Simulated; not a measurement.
# PN2H3 at 11 levels of theory: results, times and hardware

PN2H3 (SMILES N#N.P) has 6 atoms, and is taken here as neutral and with spin multiplicity 1. A run at the CCSD(T)/def2-TZVPPD level (173 basis functions) finished in 21 s, on 2 threads of an Arm Neoverse V1. Every run below took under a minute.

Neighbour distances: N–N 1.09 Å, P–H 1.42 Å. No bond of normal length joins N2 and PH3, which come within 3.46 Å. Single points, computed with an electronic-structure code. Each run used 2 threads of an Arm Neoverse V1.

| Method | Basis | Energy (hartree) | Correlation energy (hartree) | Wall time | Notes |
| --- | --- | --- | --- | --- | --- |
| BLYP-D4 | def2-TZVPPD (173 functions) | −452.70961 | – | 1.9 s |  |
| PBE-D4 | def2-TZVPPD (173 functions) | −452.43901 | – | 1.1 s |  |
| B97M-V | def2-TZVPPD (173 functions) | −452.61897 | – | 6.0 s |  |
| r²SCAN-D4 | def2-TZVPPD (173 functions) | −452.63448 | – | 2.6 s |  |
| HF | STO-3G (22 functions) | −446.12722 | – | 0.10 s |  |
| B3LYP-D4 | def2-TZVPPD (173 functions) | −452.75470 | – | 1.9 s |  |
| HSE06-D4 | def2-TZVPPD (173 functions) | −452.45334 | – | 1.9 s |  |
| ωB97M-V | def2-TZVPPD (173 functions) | −452.66947 | – | 5.0 s |  |
| B2PLYP | def2-TZVPPD (173 functions) | −452.52679 | – | 2.9 s | 7 frozen orbitals |
| MP2 | def2-QZVPPD (301 functions) | −452.06822 | −0.58070 | 7.5 s | 7 frozen orbitals |
| CCSD(T) | def2-TZVPPD (173 functions) | −452.07028 | −0.59696 | 21 s | 7 frozen orbitals |

At the same numerical settings on the same kind of machine, ωB97M-V/def2-TZVPPD took about 4.4 times as long as PBE-D4/def2-TZVPPD, B2PLYP/def2-TZVPPD about 2.5 times and CCSD(T)/def2-TZVPPD about 18 times. No ratio to PBE-D4/def2-TZVPPD is drawn for MP2/def2-QZVPPD, since the runs differ in settings.

The CCSD(T)/def2-TZVPPD run was launched with `dft run in.yaml --threads 2 --pin off --events-out ev --progress --plain --max-ram 5222MiB`.

Each time is the wall time of a single run on a shared host, where other jobs can slow it. The times of the program are those of a development build of December 2026. Unless noted, its times include a search for a lower state from other starts. Results belong to these settings; their convergence is not shown here.
